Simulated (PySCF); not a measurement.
# C5H9NO: results and run times by method

C5H9NO (SMILES COC1=NCCC1) has 16 atoms, and is taken here as neutral and with spin multiplicity 1. An NMR calculation at the PBE0/pcSseg-1 level (164 basis functions) needed 16 s in PySCF, on 1 thread of an Arm Neoverse V2. Every run below took under a minute.

Neighbour distances: C–O 1.33 to 1.41 Å, C–N 1.27 to 1.45 Å, C–C 1.50 to 1.54 Å, C–H 1.10 to 1.11 Å. TDDFT calculation with polarisability, computed with PySCF 2.14.0 (with in-house routines). Settings: def2-SVPD (215 functions); density fitting; continuum solvent, dimethylsulfoxide. CAM-B3LYP (6 singlets) took 32 s on 1 thread of an Arm Neoverse V2. Result: lowest singlet excitation 6.63 eV, HOMO–LUMO gap 10.12 eV.

The geometry is the same as above. NMR calculation, run with PySCF 2.14.0 (with in-house routines). Settings: pcSseg-1 (164 functions); density fitting; continuum solvent, dimethylsulfoxide. PBE0 took 16 s on 1 thread of an Arm Neoverse V2. Result: mean C shielding 113.9 ppm, mean H shielding 28.21 ppm, HOMO–LUMO gap 8.11 eV.

Times are wall-clock times, each measured once on a host shared with other jobs, which makes it rough. The results hold for the settings shown, and need not be converged.
